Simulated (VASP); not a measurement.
SrAu3Ge: results and run times by method

The system is a crystal of composition SrAu3Ge. A run at the r²SCAN level (10 atoms, 3×3×3 k mesh) needed 5.0 min in VASP, with 1 MPI rank on an Intel Xeon Platinum 8259CL (Cascade Lake). Every run below took under ten minutes.

Cell: 10 atoms, space group P4/nmm, edges of 6.248, 6.248 and 5.509 Å, angles of 90°, 21.51 Å³ per atom. Single points with forces and stress, run with VASP 6.6.1. Settings: plane waves to 520 eV with PAW (Au, Ge_d, Sr_sv); a 3×3×3 k mesh. Hardware for each run: 1 MPI rank on an Intel Xeon Platinum 8259CL (Cascade Lake).

Method  Gap (eV)  Pressure (GPa)  Largest force (eV/Å)  Net moment (μB)  Wall time  Notes
RPBE    none      7.8             0.222                 0.52             3.9 min    spin-polarised; also populations
r²SCAN  none      2.7             0.163                 –                5.0 min    no spin polarisation

No ratio is drawn from the two times, since the runs differ in settings. The time of r²SCAN includes a first step with PBE, which took 74 s.

Each step of the r²SCAN run was launched with:
    mpirun -np 1 vasp_std > vasp.out

Times are wall-clock times, each measured once on a shared host, where other jobs can slow it. The results hold for the settings shown, and need not be converged.
